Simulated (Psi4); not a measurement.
# How long does B2PLYP take for CuH2OCl?

CuH2OCl (SMILES [OH2+][Cu-][Cl]) has 5 atoms, and is taken here as neutral and with spin multiplicity 3, which need not be its ground state. A run at the B2PLYP/def2-SVPD level (100 basis functions) finished in 29 s in Psi4, on 1 thread of an Intel Xeon 6975P-C (Granite Rapids). Every run below took under five minutes.

Neighbour distances: Cu–Cl 2.07 Å, Cu–O 1.96 Å, O–H 0.96 Å. Single points, computed with Psi4 1.11. Settings: unrestricted. Each one ran with 1 thread of an Intel Xeon 6975P-C (Granite Rapids).

| Method | Basis | Energy (hartree) | Dipole (D) | Wall time | Notes |
| --- | --- | --- | --- | --- | --- |
| HF | 3-21G (53 functions) | −2163.69052 | 7.91 | 2.6 s | also forces |
| B3LYP | 6-31G* (77 functions) | −2176.82864 | 4.54 | 32 s | Cartesian functions; also forces |
| HSE06 | def2-SVPD (100 functions) | −2176.21120 | 2.76 | 75 s | also forces |
| ωB97M-V | def2-SVPD (100 functions) | −2176.50824 | 3.25 | 2.8 min |  |
| B2PLYP | def2-SVPD (100 functions) | −2176.12479 | – | 29 s | 11 frozen orbitals; density fitting for correlation |

No ratio to HF/3-21G is drawn for the higher levels, since the runs differ in settings.

The B2PLYP/def2-SVPD run was launched with `python run.py`.

Times are wall-clock times, each measured once on a shared host, where other jobs can slow it. Results belong to these settings; their convergence is not shown here.
